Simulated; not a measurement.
Mo32C: results and run times by method

The system is a supercell of composition Mo32C. A run at the r²SCAN level (33 atoms, 2×2×2 k mesh) took 5.4 s, on one NVIDIA H100 GPU and 2 threads of an AMD EPYC 7R13 (Zen 3). Every run below took under a minute.

Cell: 33 atoms, edges of 8.942 Å, angles of 60°, 15.32 Å³ per atom. Single points with forces, run with an electronic-structure code. Settings: no spin polarisation. Each run used one NVIDIA H100 GPU and 2 threads of an AMD EPYC 7R13 (Zen 3).

Method  Basis                         k mesh  Gap (eV)  Largest force (eV/Å)  Wall time
PBE     PAW (an earlier set), 420 eV  4×4×4   none      0.175                 11 s
r²SCAN  PAW (an earlier set), 500 eV  2×2×2   none      0.093                 5.4 s

No cost ratio is given, since the runs differ in settings.

Times are wall-clock times, each measured once on a shared host, where other jobs can slow it. Other jobs may have used the GPU too. The program was a development build of December 2026, and later builds may differ in speed. Results belong to these settings; their convergence is not shown here.
